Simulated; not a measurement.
# The cost of calculations on C2H6AlFO

C2H6AlFO has 11 atoms, and is taken here as neutral and with spin multiplicity 1. A run at the CCSD(T)/def2-SVP level (104 basis functions) finished in 12 s, on 2 threads of an AMD EPYC 7R43 (Zen 3).

Neighbour distances include: Al–F 1.69 Å, Al–O 2.00 Å, Al–C 1.95 to 1.96 Å, C–O 1.54 Å. Single points, run with an electronic-structure code. Each one ran with 2 threads of an AMD EPYC 7R43 (Zen 3).

| Method | Basis | Energy (hartree) | Correlation energy (hartree) | Wall time | Notes |
| --- | --- | --- | --- | --- | --- |
| MP2 | def2-TZVPP (250 functions) | −496.56621 | −0.92569 | 7.2 s | 9 frozen orbitals |
| CCSD(T) | def2-SVP (104 functions) | −496.03082 | −0.78524 | 12 s | 9 frozen orbitals |

No cost ratio is given, since the runs differ in settings.

Another geometry was used too. Neighbour distances include: Al–F 1.66 Å, Al–O 1.87 Å, Al–C 1.98 to 1.99 Å, C–O 1.50 Å. Single point, computed with an electronic-structure code. Settings: def2-SVP (104 functions); no search from other starts. r²SCAN-D4 took 2.3 s on 2 threads of an AMD EPYC 7R43 (Zen 3). Result: energy −496.96105 hartree, HOMO–LUMO gap 6.62 eV.

The CCSD(T)/def2-SVP run was launched with `dft run input.yaml --threads 2 --pin off --max-ram 5220MiB --events-out events.jsonl --progress --plain --runs-dir runs`.

Times are wall-clock times, each measured once on a shared host, where other jobs can slow it. The program was a development build of December 2026, and later builds may differ in speed. Unless noted, its times include a search for a lower state from other starts. Results belong to these settings; their convergence is not shown here.
